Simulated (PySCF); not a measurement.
The cost of calculations on C4H12S4Si

C4H12S4Si (SMILES CS[Si](SC)(SC)SC) has 21 atoms, and is taken here as neutral and with spin multiplicity 1. An NMR calculation at the PBE0/pcSseg-1 level (248 basis functions) took 48 s in PySCF, on 2 threads of an Intel Xeon Platinum 8488C (Sapphire Rapids). Every run below took under a minute.

Neighbour distances: Si–S 2.13 Å, C–S 1.82 to 1.83 Å, C–H 1.10 Å. NMR calculations, computed with PySCF 2.14.0 (with in-house routines). Settings: pcSseg-1 (248 functions); density fitting. Hardware for each run: 2 threads of an Intel Xeon Platinum 8488C (Sapphire Rapids).

Method  Mean C shielding (ppm)  Mean H shielding (ppm)  HOMO–LUMO gap (eV)  Wall time  Notes
KT2     167.4                   29.08                   4.89                38 s
PBE0    169.8                   29.23                   7.04                48 s       also field gradients and fields on a grid

No ratio is drawn from the two times, since the runs differ in settings.

Each time is the wall time of a single run on a shared host, where other jobs can slow it. Results belong to these settings; their convergence is not shown here.
